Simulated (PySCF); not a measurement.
# C7H10NS: results and run times by method

C7H10NS (SMILES C[S+]=C1C=CCC(N)=C1) has 19 atoms, and is taken here with a charge of +1 and with spin multiplicity 1. An NMR calculation at the PBE0/pcSseg-1 level (210 basis functions) took 32 s in PySCF, on 1 thread of an Arm Neoverse V2. Every run below took under a minute.

Neighbour distances include: C–S 1.71 to 1.80 Å, C–N 1.33 Å, C–C 1.34 to 1.49 Å, N–H 1.01 Å. NMR calculation, computed with PySCF 2.14.0 (with in-house routines). Settings: pcSseg-1 (210 functions); density fitting. PBE0 took 32 s on 1 thread of an Arm Neoverse V2. Result: mean C shielding 68.9 ppm, mean H shielding 26.55 ppm, HOMO–LUMO gap 4.36 eV.

The geometry is the same as above. Single point, run with PySCF 2.14.0 (with in-house routines). Settings: def2-TZVP (345 functions); density fitting; continuum solvent, water. ωB97X-D3(BJ) took 45 s on 1 thread of an Arm Neoverse V2. Result: energy −725.85741 hartree, HOMO–LUMO gap 8.41 eV.

Times are wall-clock times, each measured once on a host shared with other jobs, which makes it rough. The results hold for the settings shown, and need not be converged.
